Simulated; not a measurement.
# B10: results and run times by method

B10 has 10 atoms, and is taken here with a charge of +1 and with spin multiplicity 4, which need not be its ground state. A run at the CCSD(T)/def2-SVP level (140 basis functions) took 91 s, on 4 threads of an Arm Neoverse V1, building on an earlier run.

Neighbour distances: B–B 1.54 to 2.08 Å. Single points, computed with an electronic-structure code. Settings: unrestricted; no search from other starts. Each one ran with 4 threads of an Arm Neoverse V1.

| Method | Basis | Energy (hartree) | Correlation energy (hartree) | Wall time | Notes |
| --- | --- | --- | --- | --- | --- |
| PBE-D4 | def2-TZVP (310 functions) | −247.55117 | – | 10 s | started from an earlier run |
| B97M-V | def2-TZVP (310 functions) | −248.08377 | – | 34 s | started from an earlier run |
| r²SCAN-D4 | def2-TZVP (310 functions) | −247.77287 | – | 23 s | started from an earlier run |
| HF | STO-3G (50 functions) | −242.95126 | – | 0.55 s |  |
| CAM-B3LYP-D4 | def2-TZVP (310 functions) | −247.66882 | – | 31 s | started from an earlier run |
| PBE0-D4 | def2-TZVP (310 functions) | −247.57740 | – | 19 s | started from an earlier run |
| MP2 | def2-TZVP (310 functions) | −247.09939 | −0.92269 | 19 s | 10 frozen orbitals; started from an earlier run |
| CCSD(T) | def2-SVP (140 functions) | −246.79773 | −0.87959 | 91 s | 10 frozen orbitals; started from an earlier run |

No ratio to PBE-D4/def2-TZVP is drawn for the higher levels, because of different settings or a start from an earlier run. ⟨S²⟩ of the unrestricted determinant reaches 3.97, against 3.75 for a pure spin state.

The CCSD(T)/def2-SVP run was launched with `dft run in.yaml --threads 4 --pin off --events-out ev --progress --plain --max-ram 6963MiB`.

Times are wall-clock times, each measured once on a shared host, where other jobs can slow it. The times of the program are those of a development build of December 2026. The results hold for the settings shown, and need not be converged.
